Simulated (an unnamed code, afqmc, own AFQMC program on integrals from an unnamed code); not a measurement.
How long does CCSDT(Q) take for GaNS?

GaNS has 3 atoms, and is taken here as neutral and with spin multiplicity 1. A run at the CCSDT(Q)/cc-pVDZ level (59 basis functions) needed 14 s in the unnamed code, on 1 thread of an AMD EPYC 9B14.

Neighbour distances: Ga–N 1.92 Å, N–S 1.53 Å. The geometry need not be a minimum. Single points, run with the unnamed code. Settings: cc-pVDZ (59 functions).

Method    Energy (hartree)  Correlation energy (hartree)  Wall time  Hardware                   Notes
PBE       −2377.21428       –                             9.5 s      1 thread, AMD EPYC 9B14    unrestricted
r²SCAN    −2377.65919       –                             66 s       1 thread, Arm Neoverse N1  unrestricted
HF        −2375.16568       –                             5.5 s      1 thread, AMD EPYC 9B14    unrestricted
B3LYP     −2377.79855       –                             8.5 s      1 thread, AMD EPYC 9B14    unrestricted
ωB97M-V   −2377.59000       –                             82 s       1 thread, Arm Neoverse N1  unrestricted
ωB97X-V   −2377.46117       –                             18 s       1 thread, AMD EPYC 9B14    unrestricted
PBE-QIDH  −2376.74305       –                             10 s       1 thread, AMD EPYC 9B14    20 frozen orbitals; unrestricted
RPA@PBE   −2375.64960       −0.52878                      12 s       1 thread, AMD EPYC 9B14    20 frozen orbitals; unrestricted
CCSD(T)   −2375.50334       −0.37537                      3.6 s      1 thread, AMD EPYC 9B14    20 frozen orbitals; also forces
CCSDT(Q)  −2375.50991       −0.38194                      14 s       1 thread, AMD EPYC 9B14    20 frozen orbitals

No ratio to PBE is drawn for the higher levels, because of different hardware or settings or searches for a lower state. ⟨S²⟩ of the unrestricted determinant reaches 1.03, against 0.00 for a pure spin state. CCSDT(Q) lies 6.57 millihartree below CCSD(T).

The geometry is the same as above. Single point, computed with afqmc (an in-house AFQMC program). Settings: cc-pVDZ (59 functions); 14 correlated electrons; integrals made beforehand. AFQMC/HF (phaseless, with the HF trial state; statistical error 3.86 millihartree) result: energy −2375.50764 hartree.

Another geometry was used too. Neighbour distances: Ga–N 1.92 Å, N–S 1.54 Å. The geometry need not be a minimum. Single points, computed with the unnamed code. Settings: cc-pVDZ (59 functions). Hardware for each run: 1 thread of an AMD EPYC 9B14.

Method          Energy (hartree)  Wall time  Notes
PBE             −2377.21516       15 s       unrestricted
SC-NEVPT2(2,2)  −2375.46291       8.0 s      frozen core

No ratio is drawn from the two times, since the runs differ in settings. ⟨S²⟩ of the unrestricted determinant reaches 1.00, against 0.00 for a pure spin state.

The CCSDT(Q) run was launched with:
    dft run in.yaml --threads 1 --pin off --events-out ev --progress --plain --max-ram 2393MiB

Times are wall-clock times, each measured once on a shared host, where other jobs can slow it. The unnamed code was a development build of December 2026, and later builds may differ in speed. Unless noted, its times include a search for a lower state from other starts. The results hold for the settings shown, and need not be converged.
